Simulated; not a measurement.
# C2H4OZn: results and run times by method

C2H4OZn has 8 atoms, and is taken here as neutral and with spin multiplicity 1. A run at the r²SCAN-D4/def2-SVP level (93 basis functions) finished in 1.6 s, on 2 threads of an Arm Neoverse V2.

Neighbour distances: C–O 1.38 Å, C–C 1.34 Å, O–H 0.96 Å, C–H 1.07 to 1.08 Å. No bond of normal length joins C2H4O and Zn, which come within 2.48 Å. Single points, computed with an electronic-structure code. Each one ran with 2 threads of an Arm Neoverse V2.

| Method | Basis | Energy (hartree) | Wall time | Notes |
| --- | --- | --- | --- | --- |
| r²SCAN-D4 | def2-SVP (93 functions) | −1932.70098 | 1.6 s | no search from other starts |
| HF | STO-3G (37 functions) | −1908.08234 | 0.84 s |  |

No ratio is drawn from the two times, since the runs differ in settings.

The r²SCAN-D4/def2-SVP run was launched with `dft run input.yaml --threads 2 --pin off --max-ram 4350MiB --events-out events.jsonl --progress --plain --runs-dir runs`.

Each time is the wall time of a single run on a host shared with other jobs, which makes it rough. The times of the program are those of a development build of December 2026. Unless noted, its times include a search for a lower state from other starts. Results belong to these settings; their convergence is not shown here.
